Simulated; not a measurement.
C2H5Si2: results and run times by method

C2H5Si2 has 9 atoms, and is taken here with a charge of +1 and with spin multiplicity 1. A run at the CCSD(T)/def2-TZVPP level (216 basis functions) needed 71 s, on 2 threads of an Arm Neoverse V2. Every run below took under five minutes.

Neighbour distances: Si–C 1.74 to 1.83 Å, Si–H 1.47 Å, C–H 1.09 to 1.10 Å. Single points, run with an electronic-structure code. Settings: def2-TZVPP (216 functions). Each run used 2 threads of an Arm Neoverse V2.

Method     Energy (hartree)  Correlation energy (hartree)  HOMO–LUMO gap (eV)  Wall time  Notes
PBE-D4     −657.52209        –                             –                   2.8 s
r²SCAN-D4  −657.81642        –                             –                   6.5 s
B3LYP-D4   −657.98241        –                             –                   3.7 s
PBE0-D4    −657.58419        –                             5.01                4.0 s
ωB97M-V    −657.84720        –                             –                   13 s
CCSD(T)    −656.85147        −0.59081                      –                   71 s       12 frozen orbitals

At the same numerical settings on the same kind of machine, r²SCAN-D4 took about 2.4 times as long as PBE-D4, ωB97M-V about 4.5 times and CCSD(T) about 26 times.

The CCSD(T) run was launched with:
    dft run in.yaml --threads 2 --pin off --events-out ev --progress --plain --max-ram 4352MiB

Each time is the wall time of a single run on a shared host, where other jobs can slow it. The times of the program are those of a development build of December 2026. Unless noted, its times include a search for a lower state from other starts. Results belong to these settings; their convergence is not shown here.
